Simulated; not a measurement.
# Timings for TaB31P32: PBEsol and HSE06

The system is a supercell of composition TaB31P32 with a charge of +2 per cell. A run at the HSE06 level (64 atoms, 1×1×1 shifted k mesh) finished in 88 s, on 7 threads of an Arm Neoverse V2. Every run below took under five minutes.

Cell: 64 atoms, edges of 9.040 Å, angles of 90°, 11.54 Å³ per atom. Single point with forces, populations and analysis of states, run with an electronic-structure code. Settings: plane waves to 420 eV with PAW; a 1×1×1 shifted k mesh; no spin polarisation; symmetry off. HSE06 took 88 s on 7 threads of an Arm Neoverse V2. Result: largest force 0.220 eV/Å.

At one k point in this cell, the results of HSE06 may be off.

Starting cell: 64 atoms, edges of 9.040 Å, angles of 90°, 11.54 Å³ per atom. Its atoms' positions may differ from those above. Relaxation of the atoms, computed with an electronic-structure code. Further output: populations. Settings: plane waves to 420 eV with PAW; a 1×1×1 shifted k mesh; no spin polarisation; symmetry off. PBEsol took 41 s on 7 threads of an Arm Neoverse V2. Result: gap 1.56 eV.

The HSE06 run was launched with `dft run in.yaml --threads 7 --pin off --max-ram 13300MiB --runs-dir r --events-out ev --progress --plain`.

Times are wall-clock times, each measured once on a host shared with other jobs, which makes it rough. The program was a development build of December 2026, and later builds may differ in speed. Gaps lie between the cell's highest filled and lowest empty level on the k mesh. The results hold for the settings shown, and need not be converged.
